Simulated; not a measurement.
How long does HSE06 take for Ca32SiF63?

The system is a supercell of composition Ca32SiF63. A run at the HSE06 level (96 atoms, 1×1×1 shifted k mesh) took 58 s, on one NVIDIA GB200 GPU and 8 threads of an Arm Neoverse V2.

Cell: 96 atoms, edges of 10.843 Å, angles of 90°, 13.28 Å³ per atom. Single point with forces, populations and analysis of states, computed with an electronic-structure code. Settings: plane waves to 420 eV with PAW; a 1×1×1 shifted k mesh; spin-polarised; symmetry off. HSE06 took 58 s on one NVIDIA GB200 GPU and 8 threads of an Arm Neoverse V2. Result: gap 2.95 eV, largest force 0.034 eV/Å, net moment 3.00 μB.

Starting cell: 96 atoms, edges of 10.843 Å, angles of 90°, 13.28 Å³ per atom. Its atoms' positions may differ from those above. Relaxation of the atoms, run with an electronic-structure code. Further output: populations. Settings: plane waves to 420 eV with PAW; a 1×1×1 shifted k mesh; spin-polarised; symmetry off. PBEsol took 7.2 s on one NVIDIA GB200 GPU and 8 threads of an Arm Neoverse V2. Result: gap 1.60 eV, net moment 3.00 μB.

The HSE06 run was launched with:
    dft run in.yaml --threads 8 --pin off --max-ram 118750MiB --runs-dir r --events-out ev --progress --plain --backend cuda --devices 0, --max-vram 170GiB

Times are wall-clock times, each measured once on a shared host, where other jobs can slow it. Other jobs may have used the GPU too. The times of the program are those of a development build of December 2026. With spin, its times can include a search for a lower state. Gaps lie between the cell's highest filled and lowest empty level on the k mesh. Results belong to these settings; their convergence is not shown here.
